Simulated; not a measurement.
# How long does CCSD(T) take for C2H3NS?

C2H3NS has 7 atoms, and is taken here as neutral and with spin multiplicity 1. A run at the CCSD(T)/def2-TZVPP level (177 basis functions) finished in 35 s, on 2 threads of an Arm Neoverse V2. Every run below took under a minute.

Neighbour distances include: N–S 1.69 Å, C–S 1.68 Å, C–C 1.21 Å, N–H 1.01 Å. Single points, run with an electronic-structure code. Settings: def2-TZVPP (177 functions). Each run used 2 threads of an Arm Neoverse V2.
- PBE-D4: 1.5 s; energy −530.60548 hartree
- r²SCAN-D4: 3.3 s; energy −530.82895 hartree
- B3LYP-D4: 2.3 s; energy −530.96303 hartree
- PBE0-D4: 2.2 s; energy −530.63891 hartree, HOMO–LUMO gap 5.89 eV
- ωB97M-V: 6.5 s; energy −530.86314 hartree
- CCSD(T) (8 frozen orbitals): 35 s; energy −530.18272 hartree, correlation energy −0.74855 hartree

At the same numerical settings on the same kind of machine, r²SCAN-D4 took about 2.2 times as long as PBE-D4, ωB97M-V about 4.3 times and CCSD(T) about 23 times.

The CCSD(T) run was launched with `dft run in.yaml --threads 2 --pin off --events-out ev --progress --plain --max-ram 4352MiB`.

Each time is the wall time of a single run on a shared host, where other jobs can slow it. The times of the program are those of a development build of December 2026. Unless noted, its times include a search for a lower state from other starts. Results belong to these settings; their convergence is not shown here.
